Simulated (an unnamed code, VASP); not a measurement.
C16Cl4: results and run times by method

The system is a slab of composition C16Cl4. A relaxation of the atoms at the r²SCAN level (20 atoms, 6×10×1 k mesh) took 2.3 min in the unnamed code, on 4 threads of an Intel Xeon 6975P-C (Granite Rapids).

Starting cell: 20 atoms, edges of 5.035, 2.518 and 23.448 Å, angles of 90°. Relaxation of the atoms, run with the unnamed code. Further output: fields on a grid. Settings: plane waves to 500 eV with PAW (an earlier set); a 6×10×1 k mesh; no spin polarisation. r²SCAN took 2.3 min on 4 threads of an Intel Xeon 6975P-C (Granite Rapids). Result: gap 0.97 eV.

Another structure of this composition: 20 atoms, edges of 5.035, 2.517 and 23.448 Å, angles of 90°. Single point with forces and stress, run with VASP 6.6.1. Settings: plane waves to 520 eV with PAW (C, Cl); a 6×10×1 k mesh; no spin polarisation. PBE result: gap 0.58 eV, largest force 0.169 eV/Å.

The r²SCAN run was launched with:
    dft run input.yaml --threads 4 --pin off --max-ram 10240MiB --backend cpu --events-out ev --progress --plain --runs-dir out

Each time is the wall time of a single run on a host shared with other jobs, which makes it rough. The times of the unnamed code are those of a development build of December 2026. Gaps lie between the cell's highest filled and lowest empty level on the k mesh. Results belong to these settings; their convergence is not shown here.
